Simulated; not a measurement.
# What HF and r²SCAN cost for SiSbH5O2Cl

SiSbH5O2Cl has 10 atoms, and is taken here with a charge of +1 and with spin multiplicity 1. A run at the r²SCAN-D4/def2-SVP level (115 basis functions) took 1.1 s, on 2 threads of an Intel Xeon 6975P-C (Granite Rapids). Every run below took under ten seconds.

Neighbour distances include: Sb–Cl 2.95 Å, Sb–O 2.40 Å, Si–Cl 2.03 Å, Si–O 1.59 to 1.67 Å. Single points, run with an electronic-structure code. Each run used 2 threads of an Intel Xeon 6975P-C (Granite Rapids).
- r²SCAN-D4 (def2-SVP, 115 functions; no search from other starts; core potential): 1.1 s; energy −1142.85494 hartree, HOMO–LUMO gap 3.53 eV
- HF (STO-3G, 60 functions): 0.40 s; energy −7142.04826 hartree

No ratio is drawn from the two times, since the runs differ in settings.

The r²SCAN-D4/def2-SVP run was launched with `dft run input.yaml --threads 2 --pin off --max-ram 4350MiB --events-out events.jsonl --progress --plain --runs-dir runs`.

Each time is the wall time of a single run on a host shared with other jobs, which makes it rough. The program was a development build of December 2026, and later builds may differ in speed. Unless noted, its times include a search for a lower state from other starts. The results hold for the settings shown, and need not be converged.
